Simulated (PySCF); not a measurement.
The cost of calculations on C4H11GeNSi2

C4H11GeNSi2 (SMILES [SiH3][N]([SiH3])[GeH]1[CH]=CC=[CH]1) has 19 atoms, and is taken here as neutral and with spin multiplicity 1. An NMR calculation at the PBE0/pcSseg-1 level (229 basis functions) took 75 s in PySCF, on 1 thread of an Arm Neoverse V2. Every run below took under five minutes.

Neighbour distances include: Ge–N 1.85 Å, Ge–C 1.95 Å, Si–N 1.75 Å, C–C 1.35 to 1.48 Å. NMR calculations, run with PySCF 2.14.0 (with in-house routines). Settings: pcSseg-1 (229 functions); density fitting. Each one ran with 1 thread of an Arm Neoverse V2.

Method     Mean C shielding (ppm)  Mean H shielding (ppm)  HOMO–LUMO gap (eV)  Wall time  Notes
CAM-B3LYP  34.9                    25.95                   7.52                64 s
PBE0       39.8                    25.78                   5.12                75 s       also field gradients and fields on a grid

No ratio is drawn from the two times, since the runs differ in settings.

Each time is the wall time of a single run on a host shared with other jobs, which makes it rough. Results belong to these settings; their convergence is not shown here.
